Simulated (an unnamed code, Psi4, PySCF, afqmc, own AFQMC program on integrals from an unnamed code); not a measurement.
NH4: results and run times by method

NH4 has 5 atoms, and is taken here with a charge of +1 and with spin multiplicity 1. A run at the CCSDT(Q)/cc-pVTZ level (86 basis functions) finished in 37 s in the unnamed code, on 1 thread of an AMD EPYC 9B14.

Neighbour distances: N–H 1.02 Å. The geometry need not be a minimum. Single points, run with the unnamed code.

Method          Basis                       Energy (hartree)  Correlation energy (hartree)  HOMO–LUMO gap (eV)  Wall time  Hardware                                               Notes
PBE             cc-pVTZ (86 functions)      −56.84677         –                             14.28               0.39 s     1 thread, AMD EPYC 9B14
B97M-V          cc-pVTZ (86 functions)      −56.90840         –                             –                   1.4 s      1 thread, AMD EPYC 9B14
r²SCAN          cc-pVTZ (86 functions)      −56.88750         –                             –                   0.87 s     1 thread, AMD EPYC 9B14                                also forces
HF              cc-pVDZ (34 functions)      −56.54502         –                             24.75               0.09 s     1 thread, Intel Xeon Platinum 8375C (Ice Lake)
B3LYP           cc-pVTZ (86 functions)      −56.92521         –                             –                   0.45 s     1 thread, AMD EPYC 9B14
CAM-B3LYP       cc-pVTZ (86 functions)      −56.89228         –                             –                   0.51 s     1 thread, AMD EPYC 9B14
PBE0            cc-pVTZ (86 functions)      −56.85486         –                             16.97               0.60 s     1 thread, AMD EPYC 9B14                                also forces
B2PLYP          cc-pVTZ (86 functions)      −56.87322         –                             –                   0.72 s     1 thread, AMD EPYC 9B14                                1 frozen orbital
MP2             cc-pVDZ (34 functions)      −56.73056         −0.18555                      –                   0.09 s     1 thread, Intel Xeon Platinum 8375C (Ice Lake)         1 frozen orbital
RPA@PBE         cc-pVTZ (86 functions)      −56.94225         −0.38602                      –                   0.66 s     1 thread, AMD EPYC 9B14                                1 frozen orbital
SC-NEVPT2(8,7)  STO-3G (9 functions)        −55.93958         –                             –                   1.8 s      1 thread, AMD EPYC 9B14                                frozen core; also forces
CCSD(T)         cc-pVTZ (86 functions)      −56.81532         −0.25123                      –                   3.9 s      1 thread, AMD EPYC 9B14                                1 frozen orbital; also forces
CCSD(T)         def2-QZVPP (177 functions)  −56.83260         −0.26391                      –                   13 s       1 thread, Intel Xeon Platinum 8488C (Sapphire Rapids)  1 frozen orbital
BCCD(T)         cc-pVTZ (86 functions)      −56.81535         −0.25126                      –                   1.2 s      1 thread, AMD EPYC 9B14                                1 frozen orbital
CCSDT           6-31G* (23 functions)       −56.71969         −0.18927                      –                   0.33 s     1 thread, AMD EPYC 9B14                                1 frozen orbital
CCSDT(Q)        cc-pVTZ (86 functions)      −56.81575         −0.25166                      –                   37 s       1 thread, AMD EPYC 9B14                                1 frozen orbital
CCSDTQ          cc-pVDZ (34 functions)      −56.75298         −0.20797                      –                   2.3 s      1 × NVIDIA H100 + 5 threads, AMD EPYC 7R13 (Zen 3)     1 frozen orbital
full CI         cc-pVDZ (34 functions)      −56.75300         –                             –                   12 s       1 × NVIDIA H100 + 5 threads, AMD EPYC 7R13 (Zen 3)     1 frozen orbital

With matching settings and hardware, BCCD(T)/cc-pVTZ took about 0.81 times as long as B97M-V/cc-pVTZ, and CCSDT(Q)/cc-pVTZ about 25 times. A ratio under one can come from fewer iterations or a quieter host. No ratio to B97M-V/cc-pVTZ is drawn for the other higher levels, because of different hardware or settings or a very short run. CCSDT(Q)/cc-pVTZ lies 0.43 millihartree below CCSD(T)/cc-pVTZ.

The geometry is the same as above. Single points, run with afqmc (an in-house AFQMC program). Settings: 8 correlated electrons; integrals made beforehand.

Method    Basis                   Energy (hartree)  Notes
AFQMC/HF  6-31G (17 functions)    −56.65057         phaseless, with the HF trial state; statistical error 0.83 millihartree
AFQMC/HF  cc-pVDZ (34 functions)  −56.74935         phaseless, with the HF trial state; statistical error 1.58 millihartree

Neighbour distances: N–H 1.02 Å. Single points, run with Psi4 1.11. Settings: def2-TZVPP (87 functions).

Method   Energy (hartree)  Correlation energy (hartree)  HOMO–LUMO gap (eV)  Notes
PBE      −56.84870         –                             14.24               also forces
r²SCAN   −56.88908         –                             15.78
HF       −56.56604         –                             23.95               also forces
PBE0     −56.85679         –                             16.92               also forces
B2PLYP   −56.87490         –                             –                   1 frozen orbital; density fitting for correlation
MP2      −56.79450         −0.22846                      –                   1 frozen orbital
MP3      −56.80838         −0.24234                      –                   1 frozen orbital
CCSD(T)  −56.81640         −0.25036                      –                   1 frozen orbital

MP2 gives 91 % of the correlation energy of CCSD(T).

Another geometry was used too. Neighbour distances: N–H 1.03 Å. Single points, run with PySCF 2.14.0 (with in-house routines).

Method         Basis                           Energy (hartree)  Correlation energy (hartree)  HOMO–LUMO gap (eV)  Notes
PBE-D3(BJ)     ma-def2-TZVP (59 functions)     −56.84722         –                             14.04               density fitting
r²SCAN-D3(BJ)  ma-def2-TZVP (59 functions)     −56.88609         –                             15.47               density fitting
HF             jun-cc-pV(T+d)Z (95 functions)  −56.56350         –                             23.39               density fitting
PBE0-D3(BJ)    jun-cc-pV(T+d)Z (95 functions)  −56.85573         –                             16.69               density fitting
MP2            jun-cc-pV(T+d)Z (95 functions)  −56.79372         −0.23023                      –                   1 frozen orbital
CCSD(T)        jun-cc-pV(T+d)Z (95 functions)  −56.81568         −0.25219                      –                   1 frozen orbital

No ratio to PBE-D3(BJ)/ma-def2-TZVP is drawn for the higher levels, since the runs differ in hardware or settings. MP2/jun-cc-pV(T+d)Z gives 91 % of the correlation energy of CCSD(T)/jun-cc-pV(T+d)Z.

The CCSDT(Q)/cc-pVTZ run was launched with:
    dft run in.yaml --threads 1 --pin off --events-out ev --progress --plain --max-ram 2393MiB

Each time is the wall time of a single run on a shared host, where other jobs can slow it. Other jobs may have used the GPU too. The times of the unnamed code are those of a development build of December 2026. Unless noted, its times include a search for a lower state from other starts. Results belong to these settings; their convergence is not shown here.
